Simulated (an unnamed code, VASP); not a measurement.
# What r²SCAN cost for La2Os2I

The system is a crystal of composition La2Os2I. A run at the r²SCAN level (10 atoms, 9×9×2 k mesh) took 3.0 h in VASP, with 1 MPI rank on an AMD EPYC (Zen 5).

Starting cell: 10 atoms, space group P6_3/mmc, edges of 4.342, 4.342 and 18.135 Å, angles of 90°, 90° and 120°, 29.62 Å³ per atom. Relaxation of cell and atoms, computed with the unnamed code. Settings: plane waves to 420 eV with PAW; a 9×9×2 k mesh; no spin polarisation; PBEsol. Result: relaxed volume 27.96 Å³/atom, no gap.

Another cell: 10 atoms, space group P6_3/mmc, edges of 4.169, 4.169 and 18.283 Å, angles of 90°, 90° and 120°, 27.52 Å³ per atom. Single point with forces and stress, run with VASP 6.6.1. Settings: plane waves to 660 eV with PAW (I, La, Os); a 9×9×2 k mesh; no spin polarisation. r²SCAN took 3.0 h with 1 MPI rank on an AMD EPYC (Zen 5). Result: no gap, pressure 7.0 GPa, largest force 0.520 eV/Å.

The forces show that the atoms are well away from equilibrium. The time of r²SCAN includes a first step with PBE, which took 43 min.

Each step of the r²SCAN run was launched with `mpirun -np 1 vasp_std > vasp.out`.

Each time is the wall time of a single run on a shared host, where other jobs can slow it. The results hold for the settings shown, and need not be converged.
